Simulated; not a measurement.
# The cost of calculations on C5H8O3

C5H8O3 (SMILES CC(C)C(=O)OC=O) has 16 atoms, and is taken here as neutral and with spin multiplicity 1. A run at the CCSD(T)/def2-SVP level (152 basis functions) took 56 s, on 4 threads of an Arm Neoverse V1. Every run below took under a minute.

Neighbour distances: C–O 1.19 to 1.41 Å, C–C 1.51 to 1.54 Å, C–H 1.10 to 1.11 Å. Single points, run with an electronic-structure code. Each run used 4 threads of an Arm Neoverse V1.
- MP2 (def2-TZVPP, 360 functions; 8 frozen orbitals): 12 s; energy −420.29169 hartree, correlation energy −1.52108 hartree
- CCSD(T) (def2-SVP, 152 functions; 8 frozen orbitals): 56 s; energy −419.60602 hartree, correlation energy −1.32229 hartree

No cost ratio is given, since the runs differ in settings.

Another geometry was used too. Neighbour distances: C–O 1.18 to 1.39 Å, C–C 1.51 to 1.53 Å, C–H 1.09 to 1.11 Å. Single point, run with an electronic-structure code. Settings: def2-SVP (152 functions); no search from other starts. r²SCAN-D4 took 2.5 s on 4 threads of an Arm Neoverse V1. Result: energy −420.48998 hartree.

The CCSD(T)/def2-SVP run was launched with `dft run input.yaml --threads 4 --pin off --max-ram 7830MiB --events-out events.jsonl --progress --plain --runs-dir runs`.

Each time is the wall time of a single run on a host shared with other jobs, which makes it rough. The program was a development build of December 2026, and later builds may differ in speed. Unless noted, its times include a search for a lower state from other starts. Results belong to these settings; their convergence is not shown here.
